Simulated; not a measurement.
What PBE0 and B3LYP cost for AlNH3Cl3

AlNH3Cl3 has 8 atoms, and is taken here as neutral and with spin multiplicity 1. A geometry optimisation at the B3LYP-D4/cc-pVDZ level (101 basis functions) needed 41 s, on 2 threads of an Arm Neoverse V2. Every run below took under a minute.

Neighbour distances at the start: Al–Cl 2.11 Å, Al–N 1.88 Å, Cl–H 1.34 Å, N–H 1.02 Å. No bond of normal length joins AlNH2Cl2 and HCl, which come within 2.25 Å. Geometry optimisation, run with an electronic-structure code. Settings: cc-pVDZ (101 functions). B3LYP-D4 took 41 s on 2 threads of an Arm Neoverse V2. Result: energy −1679.93983 hartree, dipole 6.46 D.

Neighbour distances at the start: Al–Cl 2.08 Å, Al–N 1.86 Å, Cl–H 1.34 Å, N–H 1.02 Å. No bond of normal length joins AlNH2Cl2 and HCl, which come within 2.25 Å. Geometry optimisation, run with an electronic-structure code. Settings: def2-SVP (101 functions). PBE0-D4 took 40 s on 2 threads of an Arm Neoverse V1. Result: energy −1678.68644 hartree, dipole 6.44 D.

The B3LYP-D4/cc-pVDZ run was launched with:
    dft run input.yaml --threads 2 --pin off --max-ram 3072MiB --backend cpu --events-out ev --progress --plain --runs-dir out

Each time is the wall time of a single run on a shared host, where other jobs can slow it. The times of the program are those of a development build of December 2026. Unless noted, its times include a search for a lower state from other starts. The results hold for the settings shown, and need not be converged.
